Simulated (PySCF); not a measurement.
# Timings for C2N2Pm: PBE and TPSS

C2N2Pm has 5 atoms, and is taken here with a charge of +1 and with spin multiplicity 1. A run at the TPSS level (89 basis functions) finished in 4.2 s in PySCF, on 2 threads of an Arm Neoverse V2, building on an earlier run. Every run below took under ten seconds.

Neighbour distances: Pm–N 2.16 Å, Pm–C 3.36 Å, C–N 1.20 Å. Single points with forces, computed with PySCF 2.14.0. Settings: Pm lcecp-1-SVP with ECP50, N def2-SVP, C def2-SVP (89 functions); density fitting; 4 f electrons in the core, outside the multiplicity; started from an earlier run. Hardware for each run: 2 threads of an Arm Neoverse V2.

| Method | Energy (hartree) | HOMO–LUMO gap (eV) | Wall time |
| --- | --- | --- | --- |
| PBE | −219.19739 | 2.26 | 3.1 s |
| TPSS | −219.44838 | 2.69 | 4.2 s |

No cost ratio is given, because of a start from an earlier run.

The TPSS run was launched with `OMP_NUM_THREADS=2 python run.py`.

Each time is the wall time of a single run on a host shared with other jobs, which makes it rough. Results belong to these settings; their convergence is not shown here.
